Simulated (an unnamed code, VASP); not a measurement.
# Timings for Ga5Al3N8: PBEsol, HSE06 and more

The system is an interface cell of composition Ga5Al3N8, run at the HSE06 level (16 atoms, 4×4×1 k mesh) in the unnamed code, on one NVIDIA H100 GPU and 4 threads of an AMD EPYC 7R13 (Zen 3).

Cell: 16 atoms, edges of 3.096, 3.096 and 18.118 Å, angles of 90°. Single points with forces, populations and analysis of states, run with the unnamed code. Settings: a 4×4×1 k mesh; no spin polarisation. Each run used one NVIDIA H100 GPU and 4 threads of an AMD EPYC 7R13 (Zen 3).
- r²SCAN (plane waves to 500 eV with PAW): gap 2.77 eV, largest force 0.095 eV/Å
- HSE06 (plane waves to 420 eV with PAW; also fields on a grid): gap 3.63 eV, largest force 0.069 eV/Å

Another structure of this composition: 16 atoms, edges of 3.181, 3.181 and 17.591 Å, angles of 90°. Single points with forces and stress, computed with VASP 6.6.1. Settings: no spin polarisation.
- PBEsol (plane waves to 520 eV with PAW (Al, Ga_d, N); 6×6×1 mesh): 2.5 min with 1 MPI rank on an Intel Xeon; gap 2.24 eV, largest force 0.009 eV/Å
- r²SCAN (plane waves to 580 eV with PAW (Al, Ga_d, N); 4×4×1 mesh): 6.3 min with 1 MPI rank on an Intel Xeon; gap 2.71 eV, largest force 0.164 eV/Å
- HSE06 (plane waves to 520 eV with PAW (Al, Ga_d, N); 4×4×1 mesh; PRECFOCK = Fast): 2.1 h with 1 MPI rank on an Intel Xeon (Emerald Rapids); gap 3.56 eV, largest force 0.055 eV/Å

No ratio to PBEsol is drawn for r²SCAN or HSE06, since the runs differ in hardware or settings. The times of r²SCAN and HSE06 include a first step with PBE, which took 94 s and 72 s.

The HSE06 (unnamed code) run was launched with `dft run in.yaml --threads 4 --pin off --max-ram 42750MiB --runs-dir r --events-out ev --progress --plain --backend cuda --devices 0, --max-vram 37GiB`.

Each time is the wall time of a single run on a host shared with other jobs, which makes it rough. The unnamed code was a development build of December 2026. Gaps lie between the cell's highest filled and lowest empty level on the k mesh. Results belong to these settings; their convergence is not shown here.
